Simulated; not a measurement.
# The cost of calculations on KSnCl3

The system is a crystal of composition KSnCl3. A run at the HSE06 level (5 atoms, 2×2×2 k mesh) took 7.0 s, on 4 threads of an Arm Neoverse V2. Every run below took under a minute.

Cell: 5 atoms, space group Pm-3m, edges of 5.540 Å, angles of 90°, 34.01 Å³ per atom. Single points with forces and stress, computed with an electronic-structure code. Settings: no spin polarisation.
- PBE (plane waves to 420 eV with PAW; 4×4×4 mesh; also fields on a grid): 1.2 s on 4 threads of an Arm Neoverse V2; gap 0.78 eV, pressure 0.7 GPa
- r²SCAN (plane waves to 500 eV with PAW; 4×4×4 mesh): 5.2 s on 2 threads of an Arm Neoverse V1; gap 0.96 eV, pressure 0.0 GPa
- HSE06 (plane waves to 420 eV with PAW; 2×2×2 mesh; also fields on a grid): 7.0 s on 4 threads of an Arm Neoverse V2; gap 1.42 eV, pressure 1.9 GPa

No ratio to PBE is drawn for r²SCAN or HSE06, since the runs differ in hardware or settings.

Starting cell: 5 atoms, space group Pm-3m, edges of 5.495 Å, angles of 90°, 33.19 Å³ per atom. Relaxation of cell and atoms, computed with an electronic-structure code. Settings: plane waves to 500 eV with PAW; a 4×4×4 k mesh; no spin polarisation. r²SCAN+rVV10 took 15 s on 2 threads of an AMD EPYC 7R13 (Zen 3). Result: relaxed volume 33.29 Å³/atom, gap 0.80 eV.

The HSE06 run was launched with `dft run input.yaml --threads 4 --pin off --max-ram 4608MiB --backend cpu --events-out ev --progress --plain --runs-dir out`.

Each time is the wall time of a single run on a host shared with other jobs, which makes it rough. The program was a development build of December 2026, and later builds may differ in speed. Gaps are read on the k mesh, which can miss the band edges. The results hold for the settings shown, and need not be converged.
